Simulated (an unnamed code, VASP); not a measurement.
# The cost of calculations on MgTeBr6

The system is a crystal of composition MgTeBr6. A relaxation of cell and atoms at the r²SCAN+rVV10 level (8 atoms, 4×4×4 k mesh) took 83 s in the unnamed code, on 4 threads of an Arm Neoverse V1.

Starting cell: 8 atoms, space group R-3m, edges of 7.967 Å, angles of 112.3°, 42.79 Å³ per atom. Relaxation of cell and atoms, run with the unnamed code. Settings: plane waves to 500 eV with PAW; a 4×4×4 k mesh; no spin polarisation. r²SCAN+rVV10 took 83 s on 4 threads of an Arm Neoverse V1. Result: relaxed volume 41.68 Å³/atom, gap 2.43 eV.

The cell is the same as at the start above. Single point with forces and stress, computed with VASP 6.6.1. Settings: plane waves to 600 eV with PAW (Br, Mg, Te); a 4×4×4 k mesh; no spin polarisation; PBEsol. Result: gap 2.33 eV, pressure 0.0 GPa, largest force 0.007 eV/Å.

The r²SCAN+rVV10 run was launched with `dft run input.yaml --threads 4 --pin off --max-ram 4608MiB --backend cpu --events-out ev --progress --plain --runs-dir out`.

Times are wall-clock times, each measured once on a shared host, where other jobs can slow it. The unnamed code was a development build of December 2026, and later builds may differ in speed. Gaps are read on the k mesh, which can miss the band edges. Results belong to these settings; their convergence is not shown here.
